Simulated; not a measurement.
# C3H2AlMg: results and run times by method

C3H2AlMg has 7 atoms, and is taken here with a charge of −1 and with spin multiplicity 1. A run at the r²SCAN-D4/def2-SVPD level (121 basis functions) took 2.3 s, on 2 threads of an Arm Neoverse V2.

Neighbour distances include: Mg–Al 2.89 Å, Al–C 2.03 Å, Mg–C 2.16 to 2.40 Å, C–C 1.41 to 1.49 Å. Single points, run with an electronic-structure code. Hardware for each run: 2 threads of an Arm Neoverse V2.
- r²SCAN-D4 (def2-SVPD, 121 functions; no search from other starts): 2.3 s; energy −557.48374 hartree
- HF (STO-3G, 35 functions): 0.12 s; energy −549.05312 hartree

No cost ratio is given, since the runs differ in settings.

The r²SCAN-D4/def2-SVPD run was launched with `dft run input.yaml --threads 2 --pin off --max-ram 4350MiB --events-out events.jsonl --progress --plain --runs-dir runs`.

Each time is the wall time of a single run on a host shared with other jobs, which makes it rough. The times of the program are those of a development build of December 2026. Unless noted, its times include a search for a lower state from other starts. Results belong to these settings; their convergence is not shown here.
